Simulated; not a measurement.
# C5H8ClF: results and run times by method

C5H8ClF (SMILES C=C(F)CC(C)Cl) has 15 atoms, and is taken here as neutral and with spin multiplicity 1. A run at the CCSD(T)/def2-SVP level (142 basis functions) finished in 26 s, on 4 threads of an Arm Neoverse V1.

Neighbour distances: C–Cl 1.82 Å, C–F 1.35 Å, C–C 1.33 to 1.53 Å, C–H 1.09 to 1.10 Å. Single points, run with an electronic-structure code. Each run used 4 threads of an Arm Neoverse V1.
- MP2 (def2-TZVPP, 340 functions; 11 frozen orbitals): 8.7 s; energy −754.32499 hartree, correlation energy −1.27747 hartree
- CCSD(T) (def2-SVP, 142 functions; 11 frozen orbitals): 26 s; energy −753.65956 hartree, correlation energy −1.10955 hartree

No cost ratio is given, since the runs differ in settings.

Another geometry was used too. Neighbour distances: C–Cl 1.80 Å, C–F 1.36 Å, C–C 1.32 to 1.53 Å, C–H 1.07 to 1.09 Å. Single point, run with an electronic-structure code. Settings: def2-SVP (142 functions); no search from other starts. r²SCAN-D4 took 1.8 s on 4 threads of an Arm Neoverse V1. Result: energy −754.81695 hartree.

The CCSD(T)/def2-SVP run was launched with `dft run input.yaml --threads 4 --pin off --max-ram 7830MiB --events-out events.jsonl --progress --plain --runs-dir runs`.

Each time is the wall time of a single run on a host shared with other jobs, which makes it rough. The times of the program are those of a development build of December 2026. Unless noted, its times include a search for a lower state from other starts. Results belong to these settings; their convergence is not shown here.
